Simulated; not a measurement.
# How long does CCSD(T) take for AlH2OI?

AlH2OI has 5 atoms, and is taken here as neutral and with spin multiplicity 1. A run at the CCSD(T)/def2-TZVPP level (151 basis functions) took 30 s, on 2 threads of an Arm Neoverse V1. Every run below took under a minute.

Neighbour distances: Al–O 1.70 Å, I–H 1.62 Å, O–H 0.95 Å. No bond of normal length joins AlHO and HI, which come within 3.16 Å. Single points, run with an electronic-structure code. Settings: def2-TZVPP (151 functions); core potential. Hardware for each run: 2 threads of an Arm Neoverse V1.

| Method | Energy (hartree) | Correlation energy (hartree) | HOMO–LUMO gap (eV) | Wall time | Notes |
| --- | --- | --- | --- | --- | --- |
| PBE-D4 | −616.41880 | – | – | 1.4 s |  |
| r²SCAN-D4 | −616.69151 | – | – | 2.7 s |  |
| B3LYP-D4 | −616.77582 | – | – | 1.9 s |  |
| PBE0-D4 | −616.46289 | – | 5.63 | 1.9 s |  |
| ωB97M-V | −616.59078 | – | – | 6.5 s |  |
| CCSD(T) | −615.51356 | −0.82285 | – | 30 s | 10 frozen orbitals |

On like hardware and at like settings, r²SCAN-D4 took about 2.0 times as long as PBE-D4, ωB97M-V about 4.8 times and CCSD(T) about 22 times.

The CCSD(T) run was launched with `dft run in.yaml --threads 2 --pin off --events-out ev --progress --plain --max-ram 4352MiB`.

Times are wall-clock times, each measured once on a shared host, where other jobs can slow it. The times of the program are those of a development build of December 2026. Unless noted, its times include a search for a lower state from other starts. The results hold for the settings shown, and need not be converged.
